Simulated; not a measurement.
# How long does HSE06 take for Sn36Se35?

The system is a supercell of composition Sn36Se35. A run at the HSE06 level (71 atoms, 1×1×1 shifted k mesh) needed 68 s, on one NVIDIA H100 GPU and 4 threads of an AMD EPYC 7R13 (Zen 3), building on an earlier run. Every run below took under five minutes.

Cell: 71 atoms, edges of 11.812, 12.624 and 13.676 Å, angles of 90°, 28.72 Å³ per atom. Single points with forces, computed with an electronic-structure code. Settings: no spin polarisation. Hardware for each run: one NVIDIA H100 GPU and 4 threads of an AMD EPYC 7R13 (Zen 3).

| Method | Basis | k mesh | Gap (eV) | Largest force (eV/Å) | Wall time | Notes |
| --- | --- | --- | --- | --- | --- | --- |
| PBE | PAW (an earlier set), 420 eV | 2×2×2 shifted | 0.84 | 0.108 | 24 s | started from an earlier run; also populations and analysis of states |
| r²SCAN | PAW (an earlier set), 500 eV | 1×1×1 shifted | 1.04 | 0.242 | 11 s |  |
| HSE06 | PAW (an earlier set), 420 eV | 1×1×1 shifted | 1.24 | 0.254 | 68 s | started from an earlier run; also populations and analysis of states |

No ratio to PBE is drawn for r²SCAN or HSE06, since the runs differ in settings.

Times are wall-clock times, each measured once on a shared host, where other jobs can slow it. Other jobs may have used the GPU too. The times of the program are those of a development build of December 2026. Gaps lie between the cell's highest filled and lowest empty level on the k mesh. The results hold for the settings shown, and need not be converged.
